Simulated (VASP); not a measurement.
# Li2CdBS4 at 2 levels of theory: results, times and hardware

The system is a crystal of composition Li2CdBS4. A run at the r²SCAN level (8 atoms, 4×4×4 k mesh) took 48 min in VASP, with 1 MPI rank on an Intel Xeon.

Cell: 8 atoms, space group I-42m, edges of 5.846 Å, angles of 114.7°, 114.7° and 99.5°, 18.80 Å³ per atom. Single points with forces and stress, computed with VASP 6.6.1. Each run used 1 MPI rank on an Intel Xeon.

| Method | Basis | k mesh | Gap (eV) | Pressure (GPa) | Largest force (eV/Å) | Wall time | Notes |
| --- | --- | --- | --- | --- | --- | --- | --- |
| revPBE | PAW (B, Cd, Li_sv, S), 750 eV | 4×4×4 shifted | none | −5.0 | 1.665 | 2.0 min | no spin polarisation |
| r²SCAN | PAW (B, Cd, Li_sv, S), 830 eV | 4×4×4 | none | −7.7 | 1.723 | 48 min | spin-polarised; also populations and fields on a grid |

No ratio is drawn from the two times, since the runs differ in settings. The forces show that the atoms are well away from equilibrium. The time of r²SCAN includes a first step with PBE, which took 16 min.

Each step of the r²SCAN run was launched with `mpirun -np 1 vasp_std > vasp.out`.

Times are wall-clock times, each measured once on a shared host, where other jobs can slow it. Results belong to these settings; their convergence is not shown here.
